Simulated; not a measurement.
# CH2BO2: results and run times by method

CH2BO2 has 6 atoms, and is taken here with a charge of −1 and with spin multiplicity 1. A geometry optimisation at the r²SCAN/def2-SVP level (66 basis functions) took 1.7 min, on 2 threads of an Intel Xeon Platinum 8488C (Sapphire Rapids). Every run below took under five minutes.

Neighbour distances at the start include: C–O 1.52 to 1.60 Å, B–O 1.33 Å, B–C 1.52 Å, O–H 0.96 Å. Geometry optimisations, run with an electronic-structure code.

| Method | Basis | Energy (hartree) | Wall time | Hardware | Notes |
| --- | --- | --- | --- | --- | --- |
| PBE-D4 | def2-mTZVP (92 functions) | −214.40415 | 12 s | 2 threads, Arm Neoverse V2 |  |
| r²SCAN | def2-SVP (66 functions) | −214.34286 | 1.7 min | 2 threads, Intel Xeon Platinum 8488C (Sapphire Rapids) | unrestricted |

No cost ratio is given, since the runs differ in hardware and settings.

The r²SCAN/def2-SVP run was launched with `dft run input.yaml --threads 2 --pin off --max-ram 3072MiB --backend cpu --events-out ev --progress --plain --runs-dir out`.

Each time is the wall time of a single run on a shared host, where other jobs can slow it. The program was a development build of December 2026, and later builds may differ in speed. Unless noted, its times include a search for a lower state from other starts. The results hold for the settings shown, and need not be converged.
